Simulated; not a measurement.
# Timings for CH4BF2Ga: ωB97 and ωB97X

CH4BF2Ga has 9 atoms, and is taken here with a charge of −1 and with spin multiplicity 2. A run at the ωB97X/cc-pVDZ level (103 basis functions) took 7.5 s, on 4 threads of an AMD EPYC 7B13 (Zen 3). Every run below took under ten seconds.

Neighbour distances include: Ga–C 2.41 Å, Ga–B 2.11 Å, C–F 1.29 to 1.56 Å, B–C 1.25 Å. The geometry need not be a minimum. Single point with forces, run with an electronic-structure code. Settings: cc-pVDZ (103 functions); unrestricted. ωB97X took 7.5 s on 4 threads of an AMD EPYC 7B13 (Zen 3). Result: energy −2189.72114 hartree.

Another geometry was used too. Neighbour distances include: Ga–C 2.42 Å, Ga–B 2.14 Å, C–F 1.03 to 1.34 Å, B–C 1.51 Å. No bond of normal length joins CH3BF2Ga and H, which come within 1.60 Å. The geometry need not be a minimum. Single point with forces, run with an electronic-structure code. Settings: 6-31G* (96 functions); unrestricted. ωB97 took 6.5 s on 4 threads of an AMD EPYC 7B13 (Zen 3). Result: energy −2189.45676 hartree.

The ωB97X/cc-pVDZ run was launched with `dft run in.yaml --threads 4 --pin off --events-out ev --progress --plain --max-ram 10444MiB`.

Each time is the wall time of a single run on a shared host, where other jobs can slow it. The times of the program are those of a development build of December 2026. Unless noted, its times include a search for a lower state from other starts. The results hold for the settings shown, and need not be converged.
